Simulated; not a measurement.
# What r²SCAN and CCSD(T) cost for C4H7BN2O2

C4H7BN2O2 (SMILES N#CC1CCOB(N)O1) has 16 atoms, and is taken here as neutral and with spin multiplicity 1. A run at the CCSD(T)/def2-SVP level (161 basis functions) took 50 s, on 4 threads of an Arm Neoverse V2. Every run below took under a minute.

Neighbour distances include: C–O 1.41 Å, C–N 1.16 Å, B–O 1.37 to 1.39 Å, C–C 1.48 to 1.53 Å. Single points, computed with an electronic-structure code. Each one ran with 4 threads of an Arm Neoverse V2.
- MP2 (def2-TZVPP, 377 functions; 9 frozen orbitals): 9.9 s; energy −440.76612 hartree, correlation energy −1.59853 hartree
- CCSD(T) (def2-SVP, 161 functions; 9 frozen orbitals): 50 s; energy −440.04915 hartree, correlation energy −1.39015 hartree

No ratio is drawn from the two times, since the runs differ in settings.

Another geometry was used too. Neighbour distances include: C–O 1.41 Å, C–N 1.14 Å, B–O 1.37 to 1.38 Å, C–C 1.46 to 1.54 Å. Single point, computed with an electronic-structure code. Settings: def2-SVP (161 functions); no search from other starts. r²SCAN-D4 took 1.9 s on 4 threads of an Arm Neoverse V2. Result: energy −440.98561 hartree.

The CCSD(T)/def2-SVP run was launched with `dft run input.yaml --threads 4 --pin off --max-ram 7830MiB --events-out events.jsonl --progress --plain --runs-dir runs`.

Times are wall-clock times, each measured once on a host shared with other jobs, which makes it rough. The times of the program are those of a development build of December 2026. Unless noted, its times include a search for a lower state from other starts. Results belong to these settings; their convergence is not shown here.
